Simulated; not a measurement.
# What PBE and PBE0 cost for C3H15AlSi3

C3H15AlSi3 has 22 atoms, and is taken here as neutral and with spin multiplicity 3, which need not be its ground state. A run at the PBE0-D4/def2-TZVP level (331 basis functions) took 42 s, on 4 threads of an Arm Neoverse V2. Every run below took under a minute.

Neighbour distances: Si–C 1.87 Å, Al–C 1.95 to 1.96 Å, Si–H 1.50 Å, C–H 1.10 to 1.11 Å. Single points, run with an electronic-structure code. Settings: def2-TZVP (331 functions); unrestricted; no search from other starts. Hardware for each run: 4 threads of an Arm Neoverse V2.
- PBE-D4 (started from an earlier run): 15 s; energy −1233.41633 hartree
- r²SCAN-D4 (started from an earlier run): 34 s; energy −1233.99326 hartree
- PBE0-D4: 42 s; energy −1233.54223 hartree

No ratio to PBE-D4 is drawn for r²SCAN-D4 or PBE0-D4, because of different settings or a start from an earlier run.

The PBE0-D4 run was launched with `dft run in.yaml --threads 4 --pin off --events-out ev --progress --plain --max-ram 4787MiB`.

Times are wall-clock times, each measured once on a shared host, where other jobs can slow it. The program was a development build of December 2026, and later builds may differ in speed. Results belong to these settings; their convergence is not shown here.
